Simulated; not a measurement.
# The cost of calculations on C5H7NSi

C5H7NSi (SMILES C=C(C#N)C=C[SiH3]) has 14 atoms, and is taken here as neutral and with spin multiplicity 1. A run at the r²SCAN-D4/def2-SVP level (137 basis functions) took 2.4 s, on 2 threads of an Intel Xeon Platinum 8488C (Sapphire Rapids). Every run below took under ten seconds.

Neighbour distances include: Si–C 1.89 Å, C–N 1.15 Å, C–C 1.34 to 1.45 Å, Si–H 1.46 to 1.47 Å. Single points, run with an electronic-structure code. Each run used 2 threads of an Intel Xeon Platinum 8488C (Sapphire Rapids).

| Method | Basis | Energy (hartree) | HOMO–LUMO gap (eV) | Wall time | Notes |
| --- | --- | --- | --- | --- | --- |
| r²SCAN-D4 | def2-SVP (137 functions) | −538.46357 | 3.83 | 2.4 s | no search from other starts |
| HF | STO-3G (46 functions) | −530.34798 | – | 0.36 s |  |

No cost ratio is given, since the runs differ in settings.

The r²SCAN-D4/def2-SVP run was launched with `dft run input.yaml --threads 2 --pin off --max-ram 5220MiB --events-out events.jsonl --progress --plain --runs-dir runs`.

Each time is the wall time of a single run on a shared host, where other jobs can slow it. The times of the program are those of a development build of December 2026. Unless noted, its times include a search for a lower state from other starts. Results belong to these settings; their convergence is not shown here.
